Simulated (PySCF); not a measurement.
C7H9N at 2 levels of theory: results, times and hardware

C7H9N (SMILES CC=C(C)C=CC#N) has 17 atoms, and is taken here as neutral and with spin multiplicity 1. An NMR calculation at the PBE0/pcSseg-1 level (181 basis functions) needed 29 s in PySCF, on 1 thread of an Arm Neoverse V2. Every run below took under a minute.

Neighbour distances: C–N 1.15 Å, C–C 1.34 to 1.50 Å, C–H 1.08 to 1.09 Å. NMR calculations, run with PySCF 2.14.0 (with in-house routines). Settings: density fitting. Each run used 1 thread of an Arm Neoverse V2.

Method  Basis                     Mean C shielding (ppm)  Mean H shielding (ppm)  HOMO–LUMO gap (eV)  Wall time  Notes
PBE     6-31G* (130 functions)    102.0                   29.00                   3.29                20 s
PBE0    pcSseg-1 (181 functions)  85.8                    28.23                   5.07                29 s       also field gradients and fields on a grid

No ratio is drawn from the two times, since the runs differ in settings.

Times are wall-clock times, each measured once on a host shared with other jobs, which makes it rough. The results hold for the settings shown, and need not be converged.
